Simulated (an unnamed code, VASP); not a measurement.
What r²SCAN cost for KI

The system is a crystal of composition KI. A relaxation of cell and atoms at the r²SCAN+rVV10 level (8 atoms, 6×6×2 k mesh) took 2.2 min in the unnamed code, on 4 threads of an Arm Neoverse V1.

Starting cell: 8 atoms, space group P6_3mc, edges of 5.914, 5.914 and 13.794 Å, angles of 90°, 90° and 120°, 52.23 Å³ per atom. Relaxation of cell and atoms, computed with the unnamed code. Further output: fields on a grid. Settings: plane waves to 500 eV with PAW; a 6×6×2 k mesh; no spin polarisation. r²SCAN+rVV10 took 2.2 min on 4 threads of an Arm Neoverse V1. Result: relaxed volume 51.84 Å³/atom, gap 4.01 eV.

The cell is the same as at the start above. Single point with forces and stress, run with VASP 6.6.1. Settings: plane waves to 520 eV with PAW (I, K_sv); a 6×6×2 k mesh; no spin polarisation; PBEsol. Result: gap 3.57 eV, pressure 0.0 GPa.

The r²SCAN+rVV10 run was launched with:
    dft run input.yaml --threads 4 --pin off --max-ram 4608MiB --backend cpu --events-out ev --progress --plain --runs-dir out

Times are wall-clock times, each measured once on a host shared with other jobs, which makes it rough. The unnamed code was a development build of December 2026, and later builds may differ in speed. Gaps are read on the k mesh, which can miss the band edges. The results hold for the settings shown, and need not be converged.
